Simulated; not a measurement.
# CH5LiOSi2: results and run times by method

CH5LiOSi2 has 10 atoms, and is taken here as neutral and with spin multiplicity 1. A run at the r²SCAN-D4/def2-SVP level (98 basis functions) took 1.9 s, on 2 threads of an Arm Neoverse V2. Every run below took under ten seconds.

Neighbour distances include: Si–Si 2.31 Å, Si–O 1.58 Å, Si–C 1.93 Å, Li–Si 2.69 to 2.95 Å. Single points, computed with an electronic-structure code. Each one ran with 2 threads of an Arm Neoverse V2.
- r²SCAN-D4 (def2-SVP, 98 functions; no search from other starts): 1.9 s; energy −702.46605 hartree
- HF (STO-3G, 38 functions): 0.18 s; energy −692.69972 hartree

No cost ratio is given, since the runs differ in settings.

The r²SCAN-D4/def2-SVP run was launched with `dft run input.yaml --threads 2 --pin off --max-ram 4350MiB --events-out events.jsonl --progress --plain --runs-dir runs`.

Each time is the wall time of a single run on a shared host, where other jobs can slow it. The program was a development build of December 2026, and later builds may differ in speed. Unless noted, its times include a search for a lower state from other starts. Results belong to these settings; their convergence is not shown here.
